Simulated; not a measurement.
# The cost of calculations on C2H3GeN

C2H3GeN (SMILES [H][Ge-]=[NH+]C#C) has 7 atoms, and is taken here as neutral and with spin multiplicity 1. A run at the r²SCAN-D4/def2-SVP level (89 basis functions) took 1.3 s, on 2 threads of an Arm Neoverse V2. Every run below took under ten seconds.

Neighbour distances include: Ge–N 1.83 Å, C–N 1.34 Å, C–C 1.20 Å, Ge–H 1.62 Å. Single points, run with an electronic-structure code. Hardware for each run: 2 threads of an Arm Neoverse V2.
- r²SCAN-D4 (def2-SVP, 89 functions; no search from other starts): 1.3 s; energy −2209.23492 hartree
- HF (STO-3G, 36 functions): 0.12 s; energy −2181.92296 hartree

No ratio is drawn from the two times, since the runs differ in settings.

The r²SCAN-D4/def2-SVP run was launched with `dft run input.yaml --threads 2 --pin off --max-ram 4350MiB --events-out events.jsonl --progress --plain --runs-dir runs`.

Times are wall-clock times, each measured once on a shared host, where other jobs can slow it. The program was a development build of December 2026, and later builds may differ in speed. Unless noted, its times include a search for a lower state from other starts. The results hold for the settings shown, and need not be converged.
